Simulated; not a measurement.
# Timings for Ga4Sb5: PBE and PBE0

Ga4Sb5 has 9 atoms, and is taken here with a charge of −1 and with spin multiplicity 1. A run at the PBE0-D4/def2-SVP level (258 basis functions) took 52 s, on 4 threads of an Arm Neoverse N1, building on an earlier run. Every run below took under a minute.

Neighbour distances: Sb–Sb 2.92 Å, Ga–Sb 2.54 to 3.25 Å, Ga–Ga 2.54 to 2.95 Å. Single points, run with an electronic-structure code. Settings: def2-SVP (258 functions); no search from other starts; core potential; started from an earlier run. Each one ran with 4 threads of an Arm Neoverse N1.

| Method | Energy (hartree) | HOMO–LUMO gap (eV) | Wall time |
| --- | --- | --- | --- |
| PBE-D4 | −8898.95728 | 0.85 | 17 s |
| PBE0-D4 | −8899.15010 | 2.10 | 52 s |

No cost ratio is given, because of a start from an earlier run.

The PBE0-D4 run was launched with `dft run in.yaml --threads 4 --pin off --events-out ev --progress --plain --max-ram 6963MiB`.

Times are wall-clock times, each measured once on a shared host, where other jobs can slow it. The times of the program are those of a development build of December 2026. The results hold for the settings shown, and need not be converged.
